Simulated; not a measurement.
What PBE and PBE0 cost for C22H66Si10

C22H66Si10 has 98 atoms, and is taken here with a charge of −1 and with spin multiplicity 2. A run at the PBE0-D4/def2-SVP level (818 basis functions) took 17 s, on one NVIDIA H100 GPU and 4 threads of an AMD EPYC 7R13 (Zen 3). Every run below took under a minute.

Neighbour distances: Si–Si 2.35 to 2.37 Å, Si–C 1.89 to 1.91 Å, C–H 1.10 Å. Single points, run with an electronic-structure code. Settings: def2-SVP (818 functions); unrestricted; no search from other starts; density fitting. Hardware for each run: one NVIDIA H100 GPU and 4 threads of an AMD EPYC 7R13 (Zen 3).

Method   Energy (hartree)  Wall time  Notes
PBE-D4   −3769.06859       18 s       started from an earlier run
PBE0-D4  −3769.56496       17 s

No ratio is drawn from the two times, since the runs differ in settings. The highest filled level lies above zero in at least one run, where the extra charge is then held only by the finite basis.

The PBE0-D4 run was launched with:
    dft run in.yaml --threads 4 --pin off --events-out ev --progress --plain --max-ram 41984MiB --backend cuda --devices 0, --max-vram 37GiB

Times are wall-clock times, each measured once on a host shared with other jobs, which makes it rough. Other jobs may have used the GPU too. The program was a development build of December 2026, and later builds may differ in speed. Results belong to these settings; their convergence is not shown here.
